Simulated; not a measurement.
# What PBE and B3LYP cost for C9H5FMoO3

C9H5FMoO3 has 19 atoms, and is taken here with a charge of +1 and with spin multiplicity 2. A run at the B3LYP-D4/def2-TZVP level (473 basis functions) took 6.0 s, on one NVIDIA H100 GPU and 2 threads of an AMD EPYC 7R13 (Zen 3), building on an earlier run. Every run below took under a minute.

Neighbour distances include: Mo–C 1.97 to 2.38 Å, C–F 1.34 Å, C–O 1.17 Å, C–C 1.42 to 1.43 Å. Single points, run with an electronic-structure code. Settings: def2-TZVP (473 functions); unrestricted; no search from other starts; density fitting; core potential. Hardware for each run: one NVIDIA H100 GPU and 2 threads of an AMD EPYC 7R13 (Zen 3).

| Method | Energy (hartree) | Wall time | Notes |
| --- | --- | --- | --- |
| LDA | −734.31998 | 6.0 s | started from an earlier run |
| PBE-D4 | −739.10758 | 7.0 s | started from an earlier run |
| r²SCAN-D4 | −739.50115 | 9.5 s | started from an earlier run |
| B3LYP-D4 | −739.83409 | 6.0 s | started from an earlier run |
| PBE0-D4 | −739.04920 | 10 s |  |
| r²SCAN0-D4 | −739.33080 | 11 s | started from an earlier run |

No ratio to PBE-D4 is drawn for the higher levels, because of different settings or a start from an earlier run.

The B3LYP-D4 run was launched with `dft run in.yaml --threads 2 --pin off --events-out ev --progress --plain --max-ram 22528MiB --backend cuda --devices 0, --max-vram 18GiB`.

Times are wall-clock times, each measured once on a host shared with other jobs, which makes it rough. Other jobs may have used the GPU too. The times of the program are those of a development build of December 2026. Results belong to these settings; their convergence is not shown here.
